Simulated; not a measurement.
# What PBE and B3LYP cost for CH3Cl2FGe

CH3Cl2FGe has 8 atoms, and is taken here as neutral and with spin multiplicity 1. A geometry optimisation at the B3LYP-D4/def2-SVP level (111 basis functions) needed 24 s, on 2 threads of an Intel Xeon 6975P-C (Granite Rapids). Every run below took under a minute.

Neighbour distances at the start: Ge–Cl 2.22 Å, Ge–F 1.68 Å, Ge–C 1.96 Å, C–H 1.11 Å. Geometry optimisations, computed with an electronic-structure code. Settings: def2-SVP (111 functions).
- PBE: 16 s on 4 threads of an Arm Neoverse V1; energy −3135.79451 hartree, dipole 2.96 D
- B3LYP-D4: 24 s on 2 threads of an Intel Xeon 6975P-C (Granite Rapids); energy −3136.72102 hartree, dipole 2.99 D

No cost ratio is given, since the runs differ in hardware.

The B3LYP-D4 run was launched with `dft run input.yaml --threads 2 --pin off --max-ram 3072MiB --backend cpu --events-out ev --progress --plain --runs-dir out`.

Times are wall-clock times, each measured once on a shared host, where other jobs can slow it. The times of the program are those of a development build of December 2026. Unless noted, its times include a search for a lower state from other starts. Results belong to these settings; their convergence is not shown here.
